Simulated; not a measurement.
# How long does HSE06 take for Al31O47Cl?

The system is a supercell of composition Al31O47Cl with a charge of −2 per cell. A run at the HSE06 level (79 atoms, 1×1×1 k mesh) needed 9.2 s, on one NVIDIA H100 GPU and 4 threads of an AMD EPYC 7R13 (Zen 3), building on an earlier run. Every run below took under ten seconds.

Cell: 79 atoms, edges of 10.361 Å, angles of 55.3°, 8.87 Å³ per atom. Single points with forces, computed with an electronic-structure code. Settings: a 1×1×1 k mesh; no spin polarisation. Each one ran with one NVIDIA H100 GPU and 4 threads of an AMD EPYC 7R13 (Zen 3).

| Method | Basis | Gap (eV) | Largest force (eV/Å) | Wall time | Notes |
| --- | --- | --- | --- | --- | --- |
| PBE | PAW (an earlier set), 420 eV | 5.15 | 0.011 | 3.9 s | started from an earlier run |
| r²SCAN | PAW (an earlier set), 500 eV | 6.01 | 0.267 | 3.3 s |  |
| HSE06 | PAW (an earlier set), 420 eV | 7.03 | 0.343 | 9.2 s | started from an earlier run; also populations and analysis of states |

No ratio to PBE is drawn for r²SCAN or HSE06, since the runs differ in settings. The gap is 1.88 eV wider with HSE06 than with PBE.

Each time is the wall time of a single run on a shared host, where other jobs can slow it. Other jobs may have used the GPU too. The program was a development build of December 2026, and later builds may differ in speed. Gaps lie between the cell's highest filled and lowest empty level on the k mesh. The 1×1×1 mesh is coarse, and a denser one would cost more. The results hold for the settings shown, and need not be converged.
